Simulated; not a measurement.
# CH2NSn at 4 levels of theory: results, times and hardware

CH2NSn (SMILES [CH2][N]=[Sn]) has 5 atoms, and is taken here as neutral and with spin multiplicity 2. A run at the CCSD(T)/def2-SVP level (64 basis functions) took 13 s, on 1 thread of an Intel Xeon Platinum 8259CL (Cascade Lake). Every run below took under a minute.

Neighbour distances: Sn–N 2.00 Å, C–N 1.26 Å, C–H 1.11 Å. Single points, run with an electronic-structure code. Settings: unrestricted; core potential. Each one ran with 1 thread of an Intel Xeon Platinum 8259CL (Cascade Lake).
- PBE0 (def2-TZVPD, 148 functions; also forces): 11 s; energy −308.25137 hartree, dipole 0.17 D
- MP2 (def2-TZVPP, 140 functions; 6 frozen orbitals): 24 s; energy −307.47736 hartree, correlation energy −0.63745 hartree
- CCSD(T) (def2-SVP, 64 functions; 6 frozen orbitals): 13 s; energy −307.13651 hartree, correlation energy −0.41366 hartree

No ratio to PBE0/def2-TZVPD is drawn for MP2/def2-TZVPP or CCSD(T)/def2-SVP, since the runs differ in settings. ⟨S²⟩ of the unrestricted determinant reaches 0.95, against 0.75 for a pure spin state.

Another geometry was used too. Neighbour distances: Sn–N 1.89 Å, C–N 1.28 Å, C–H 1.08 Å. Single point, computed with an electronic-structure code. Settings: def2-SVP (64 functions); unrestricted; no search from other starts; core potential. r²SCAN-D4 took 3.0 s on 1 thread of an Intel Xeon Platinum 8259CL (Cascade Lake). Result: energy −308.26780 hartree.

The CCSD(T)/def2-SVP run was launched with `dft run input.yaml --threads 1 --pin off --max-ram 2610MiB --events-out events.jsonl --progress --plain --runs-dir runs`.

Each time is the wall time of a single run on a shared host, where other jobs can slow it. The program was a development build of December 2026, and later builds may differ in speed. Unless noted, its times include a search for a lower state from other starts. The results hold for the settings shown, and need not be converged.
